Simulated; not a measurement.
# The cost of calculations on C6H4OSe

C6H4OSe (SMILES O=CC#CC1=C[Se]C1) has 12 atoms, and is taken here as neutral and with spin multiplicity 1. A run at the r²SCAN-D4/def2-SVP level (150 basis functions) took 3.6 s, on 2 threads of an Intel Xeon at 2.7 GHz.

Neighbour distances: C–Se 1.89 to 1.99 Å, C–O 1.21 Å, C–C 1.21 to 1.51 Å, C–H 1.08 to 1.11 Å. Single points, computed with an electronic-structure code. Each one ran with 2 threads of an Intel Xeon at 2.7 GHz.
- r²SCAN-D4 (def2-SVP, 150 functions; no search from other starts): 3.6 s; energy −2707.00022 hartree
- HF (STO-3G, 57 functions): 0.71 s; energy −2673.99068 hartree

No cost ratio is given, since the runs differ in settings.

The r²SCAN-D4/def2-SVP run was launched with `dft run input.yaml --threads 2 --pin off --max-ram 5220MiB --events-out events.jsonl --progress --plain --runs-dir runs`.

Times are wall-clock times, each measured once on a host shared with other jobs, which makes it rough. The times of the program are those of a development build of December 2026. Unless noted, its times include a search for a lower state from other starts. Results belong to these settings; their convergence is not shown here.
